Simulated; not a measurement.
# The cost of calculations on GaAl15As15P

The system is a periodic cell of composition GaAl15As15P. A run at the HSE06 level (128 atoms, 1×1×1 k mesh) needed 1.8 min, on one NVIDIA GB200 GPU and 8 threads of an Arm Neoverse V2. Every run below took under five minutes.

Cell: 128 atoms, space group P1, edges of 16.010 Å, angles of 60°, 22.67 Å³ per atom. Single point with forces, populations and analysis of states, run with an electronic-structure code. Settings: plane waves to 420 eV with PAW; a 1×1×1 k mesh; no spin polarisation. HSE06 took 1.8 min on one NVIDIA GB200 GPU and 8 threads of an Arm Neoverse V2. Result: gap 2.06 eV, largest force 0.083 eV/Å.

Starting cell: 128 atoms, space group P1, edges of 16.009 Å, angles of 60°, 22.66 Å³ per atom. Relaxation of the atoms and part of the cell, computed with an electronic-structure code. Further output: populations. Settings: plane waves to 420 eV with PAW; a 1×1×1 shifted k mesh; no spin polarisation. PBEsol took 6.4 s on one NVIDIA GB200 GPU and 8 threads of an Arm Neoverse V2. Result: relaxed volume 22.67 Å³/atom, gap 1.87 eV.

The HSE06 run was launched with `dft run in.yaml --threads 8 --pin off --max-ram 118750MiB --runs-dir r --events-out ev --progress --plain --backend cuda --devices 0, --max-vram 170GiB`.

Each time is the wall time of a single run on a shared host, where other jobs can slow it. Other jobs may have used the GPU too. The program was a development build of December 2026, and later builds may differ in speed. Gaps are read on the k mesh, which can miss the band edges. The results hold for the settings shown, and need not be converged.
